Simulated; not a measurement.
# How long does CCSD(T) take for FeO3?

FeO3 has 4 atoms, and is taken here as neutral and with spin multiplicity 5, which need not be its ground state. A run at the CCSD(T)/def2-TZVPP level (157 basis functions) finished in 5.0 min, on 4 threads of an Intel Xeon at 2.5 GHz, building on an earlier run.

Neighbour distances: Fe–O 1.63 to 1.79 Å, O–O 1.27 Å. Single points, run with an electronic-structure code. Settings: unrestricted; no search from other starts. Each one ran with 4 threads of an Intel Xeon at 2.5 GHz.

| Method | Basis | Energy (hartree) | Correlation energy (hartree) | Wall time | Notes |
| --- | --- | --- | --- | --- | --- |
| BLYP-D4 | def2-TZVP (138 functions) | −1489.42660 | – | 95 s | started from an earlier run |
| PBE-D4 | def2-TZVP (138 functions) | −1488.91384 | – | 94 s | started from an earlier run |
| B97M-V | def2-TZVP (138 functions) | −1488.97867 | – | 46 s | started from an earlier run |
| r²SCAN-D4 | def2-TZVP (138 functions) | −1489.22693 | – | 32 s | started from an earlier run |
| HF | STO-3G (33 functions) | −1470.47742 | – | 1.2 s |  |
| HSE06-D4 | def2-TZVP (138 functions) | −1488.85194 | – | 19 s | started from an earlier run |
| LC-ωPBE | def2-TZVP (138 functions) | −1488.98496 | – | 17 s | started from an earlier run |
| PBE0-D4 | def2-TZVP (138 functions) | −1488.86686 | – | 20 s | started from an earlier run |
| MP2 | def2-TZVP (138 functions) | −1488.01659 | −1.06647 | 61 s | 8 frozen orbitals; started from an earlier run |
| RPA@PBE | def2-TZVP (138 functions) | −1488.55309 | −1.95075 | 89 s | 8 frozen orbitals; started from an earlier run |
| CCSD(T) | def2-TZVPP (157 functions) | −1488.22335 | −1.26924 | 5.0 min | 8 frozen orbitals; started from an earlier run |

No ratio to PBE-D4/def2-TZVP is drawn for the higher levels, because of different settings or a start from an earlier run. ⟨S²⟩ of the unrestricted determinant reaches 7.43, against 6.00 for a pure spin state. The T1 diagnostic reaches 0.073, so coupled cluster is less dependable here than usual.

The CCSD(T)/def2-TZVPP run was launched with `dft run in.yaml --threads 4 --pin off --events-out ev --progress --plain --max-ram 3916MiB`.

Each time is the wall time of a single run on a host shared with other jobs, which makes it rough. The times of the program are those of a development build of December 2026. Results belong to these settings; their convergence is not shown here.
